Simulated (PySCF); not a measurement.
# C6H3Cl2F at 2 levels of theory: results, times and hardware

C6H3Cl2F (SMILES C=C1C=C(Cl)C(F)=C1Cl) has 12 atoms, and is taken here as neutral and with spin multiplicity 1. An NMR calculation at the PBE0/pcSseg-1 level (182 basis functions) needed 23 s in PySCF, on 1 thread of an Arm Neoverse V2. Every run below took under a minute.

Neighbour distances: C–Cl 1.70 Å, C–F 1.33 Å, C–C 1.33 to 1.47 Å, C–H 1.07 to 1.08 Å. NMR calculations, run with PySCF 2.14.0 (with in-house routines). Settings: pcSseg-1 (182 functions); density fitting. Each run used 1 thread of an Arm Neoverse V2.
- BHandHLYP (continuum solvent, tetrahydrofuran): 22 s; mean C shielding 46.6 ppm, mean H shielding 25.05 ppm, HOMO–LUMO gap 6.14 eV
- PBE0 (continuum solvent, acetonitrile): 23 s; mean C shielding 48.8 ppm, mean H shielding 24.85 ppm, HOMO–LUMO gap 4.24 eV

No ratio is drawn from the two times, since the runs differ in settings.

Each time is the wall time of a single run on a host shared with other jobs, which makes it rough. Results belong to these settings; their convergence is not shown here.
